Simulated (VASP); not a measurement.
# Fe2CoAl3 at 2 levels of theory: results, times and hardware

The system is a crystal of composition Fe2CoAl3. A run at the r²SCAN level (6 atoms, 12×12×8 k mesh) took 46 min in VASP, with 1 MPI rank on an Intel Xeon.

Cell: 6 atoms, space group P-3m1, edges of 4.053, 4.053 and 4.960 Å, angles of 90°, 90° and 120°, 11.76 Å³ per atom. Single points with forces, stress and populations, run with VASP 6.6.1. Settings: a 12×12×8 k mesh; spin-polarised. Each run used 1 MPI rank on an Intel Xeon.

| Method | Basis | Gap (eV) | Pressure (GPa) | Largest force (eV/Å) | Net moment (μB) | Wall time |
| --- | --- | --- | --- | --- | --- | --- |
| PBE | PAW (Al, Co, Fe), 520 eV | none | 0.0 | 0.010 | 1.10 | 7.1 min |
| r²SCAN | PAW (Al, Co, Fe), 660 eV | none | −3.6 | 0.131 | 1.38 | 46 min |

No ratio is drawn from the two times, since the runs differ in settings. The time of r²SCAN includes a first step with PBE, which took 9.4 min.

Each step of the r²SCAN run was launched with `mpirun -np 1 vasp_std > vasp.out`.

Times are wall-clock times, each measured once on a shared host, where other jobs can slow it. Results belong to these settings; their convergence is not shown here.
